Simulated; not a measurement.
# The cost of calculations on CH4BFGe

CH4BFGe has 8 atoms, and is taken here as neutral and with spin multiplicity 1. A run at the CCSD(T)/def2-TZVPP level (197 basis functions) took 66 s, on 2 threads of an Intel Xeon Platinum 8488C (Sapphire Rapids).

Neighbour distances include: B–Ge 1.93 Å, C–F 1.33 Å, B–C 1.46 Å, Ge–H 1.54 Å. Single points, run with an electronic-structure code. Each one ran with 2 threads of an Intel Xeon Platinum 8488C (Sapphire Rapids).

| Method | Basis | Energy (hartree) | Correlation energy (hartree) | HOMO–LUMO gap (eV) | Dipole (D) | Wall time | Notes |
| --- | --- | --- | --- | --- | --- | --- | --- |
| BLYP-D4 | def2-TZVPP (197 functions) | −2242.23500 | – | 2.20 | – | 1.8 s |  |
| revPBE-D4 | def2-TZVPP (197 functions) | −2242.01092 | – | 2.26 | – | 1.6 s |  |
| B97M-V | def2-TZVPP (197 functions) | −2241.79118 | – | 2.43 | – | 6.5 s |  |
| r²SCAN-D4 | def2-TZVPP (197 functions) | −2242.11032 | – | 2.46 | 2.26 | 3.5 s | also forces |
| HSE06-D4 | def2-TZVPP (197 functions) | −2241.75281 | – | 3.03 | – | 2.7 s |  |
| PBE0-D4 | def2-TZVPP (197 functions) | −2241.76049 | – | 3.78 | – | 2.2 s |  |
| r²SCANh-D4 | def2-TZVPP (197 functions) | −2242.09219 | – | 3.05 | – | 3.7 s |  |
| PBE-QIDH | def2-TZVPP (197 functions) | −2241.39852 | – | – | – | 4.0 s | 12 frozen orbitals |
| MP2 | def2-QZVPP (380 functions) | −2240.78884 | −1.07881 | – | – | 21 s | 12 frozen orbitals |
| RPA@PBE | def2-TZVPP (197 functions) | −2240.84031 | −1.24417 | – | – | 4.2 s | 12 frozen orbitals |
| CCSD(T) | def2-TZVPP (197 functions) | −2240.49146 | −0.83077 | – | – | 66 s | 12 frozen orbitals |

On like hardware and at like settings, PBE-QIDH/def2-TZVPP took about 2.3 times as long as BLYP-D4/def2-TZVPP, RPA@PBE/def2-TZVPP about 2.4 times and CCSD(T)/def2-TZVPP about 37 times. No ratio to BLYP-D4/def2-TZVPP is drawn for r²SCAN-D4/def2-TZVPP or MP2/def2-QZVPP, since the runs differ in settings.

The CCSD(T)/def2-TZVPP run was launched with `dft run in.yaml --threads 2 --pin off --events-out ev --progress --plain --max-ram 4352MiB`.

Each time is the wall time of a single run on a host shared with other jobs, which makes it rough. The times of the program are those of a development build of December 2026. Unless noted, its times include a search for a lower state from other starts. Results belong to these settings; their convergence is not shown here.
